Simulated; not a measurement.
Timings for C2H4BN: PBE, CCSD(T) and more

C2H4BN has 8 atoms, and is taken here as neutral and with spin multiplicity 1. A run at the CCSD(T)/def2-TZVPP level (180 basis functions) took 39 s, on 2 threads of an Arm Neoverse V1. Every run below took under a minute.

Neighbour distances include: C–N 1.42 Å, B–N 1.50 Å, C–C 1.36 Å, B–C 1.51 to 1.77 Å. Single points, run with an electronic-structure code. Settings: def2-TZVPP (180 functions). Each one ran with 2 threads of an Arm Neoverse V1.

Method     Energy (hartree)  Correlation energy (hartree)  HOMO–LUMO gap (eV)  Wall time  Notes
PBE-D4     −158.02186        –                             –                   1.8 s
r²SCAN-D4  −158.13215        –                             –                   3.6 s
B3LYP-D4   −158.24094        –                             –                   2.5 s
PBE0-D4    −158.03645        –                             6.18                2.4 s
ωB97M-V    −158.16070        –                             –                   8.0 s
CCSD(T)    −157.87520        −0.67338                      –                   39 s       4 frozen orbitals

With matching settings and hardware, r²SCAN-D4 took about 2.0 times as long as PBE-D4, ωB97M-V about 4.5 times and CCSD(T) about 22 times.

The CCSD(T) run was launched with:
    dft run in.yaml --threads 2 --pin off --events-out ev --progress --plain --max-ram 4352MiB

Each time is the wall time of a single run on a host shared with other jobs, which makes it rough. The times of the program are those of a development build of December 2026. Unless noted, its times include a search for a lower state from other starts. Results belong to these settings; their convergence is not shown here.
